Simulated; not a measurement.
# What PBE and RPA@PBE cost for Hg4Se4

Hg4Se4 has 8 atoms, and is taken here as neutral and with spin multiplicity 1. A run at the RPA@PBE/def2-SVP level (256 basis functions) took 32 s, on 4 threads of an Arm Neoverse V1, building on an earlier run.

Neighbour distances: Hg–Hg 3.20 to 3.29 Å, Hg–Se 2.49 to 2.51 Å, Se–Se 2.37 Å. Single points, computed with an electronic-structure code. Settings: no search from other starts; core potential; started from an earlier run. Hardware for each run: 4 threads of an Arm Neoverse V1.

| Method | Basis | Energy (hartree) | Correlation energy (hartree) | HOMO–LUMO gap (eV) | Wall time | Notes |
| --- | --- | --- | --- | --- | --- | --- |
| PBE-D4 | def2-SVP (256 functions) | −10217.93426 | – | 2.30 | 9.5 s |  |
| r²SCAN-D4 | def2-TZVP (364 functions) | −10220.66030 | – | 2.62 | 36 s |  |
| PBE0-D4 | def2-SVP (256 functions) | −10218.06960 | – | 3.94 | 21 s |  |
| B2PLYP | def2-TZVP (364 functions) | −10218.13421 | – | – | 73 s | 36 frozen orbitals |
| MP2 | def2-SVP (256 functions) | −10210.89193 | −2.44911 | – | 28 s | 36 frozen orbitals |
| RPA@PBE | def2-SVP (256 functions) | −10211.50825 | −3.21904 | – | 32 s | 36 frozen orbitals |

No ratio to PBE-D4/def2-SVP is drawn for the higher levels, because of different settings or a start from an earlier run.

The RPA@PBE/def2-SVP run was launched with `dft run in.yaml --threads 4 --pin off --events-out ev --progress --plain --max-ram 6963MiB`.

Times are wall-clock times, each measured once on a host shared with other jobs, which makes it rough. The program was a development build of December 2026, and later builds may differ in speed. Results belong to these settings; their convergence is not shown here.
